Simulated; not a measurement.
# How long does CCSD(T) take for CH8BF3Si3?

CH8BF3Si3 (SMILES B[SiH]([SiH2][SiH3])C(F)(F)F) has 16 atoms, and is taken here as neutral and with spin multiplicity 1. A run at the CCSD(T)/def2-SVP level (164 basis functions) needed 81 s, on 2 threads of an Intel Xeon at 2.7 GHz.

Neighbour distances include: Si–Si 2.35 to 2.36 Å, Si–C 1.94 Å, B–Si 1.99 Å, C–F 1.34 to 1.35 Å. Single points, computed with an electronic-structure code. Each one ran with 2 threads of an Intel Xeon at 2.7 GHz.
- MP2 (def2-TZVPP, 393 functions; 20 frozen orbitals): 26 s; energy −1233.84778 hartree, correlation energy −1.37006 hartree
- CCSD(T) (def2-SVP, 164 functions; 20 frozen orbitals): 81 s; energy −1232.89411 hartree, correlation energy −1.17025 hartree

No cost ratio is given, since the runs differ in settings.

Another geometry was used too. Neighbour distances include: Si–Si 2.33 to 2.36 Å, Si–C 1.96 Å, B–Si 1.94 Å, C–F 1.35 to 1.36 Å. Single point, run with an electronic-structure code. Settings: def2-SVP (164 functions); no search from other starts. r²SCAN-D4 took 3.6 s on 2 threads of an Intel Xeon at 2.7 GHz. Result: energy −1234.93085 hartree, HOMO–LUMO gap 3.95 eV.

The CCSD(T)/def2-SVP run was launched with `dft run input.yaml --threads 2 --pin off --max-ram 5220MiB --events-out events.jsonl --progress --plain --runs-dir runs`.

Each time is the wall time of a single run on a host shared with other jobs, which makes it rough. The times of the program are those of a development build of December 2026. Unless noted, its times include a search for a lower state from other starts. The results hold for the settings shown, and need not be converged.
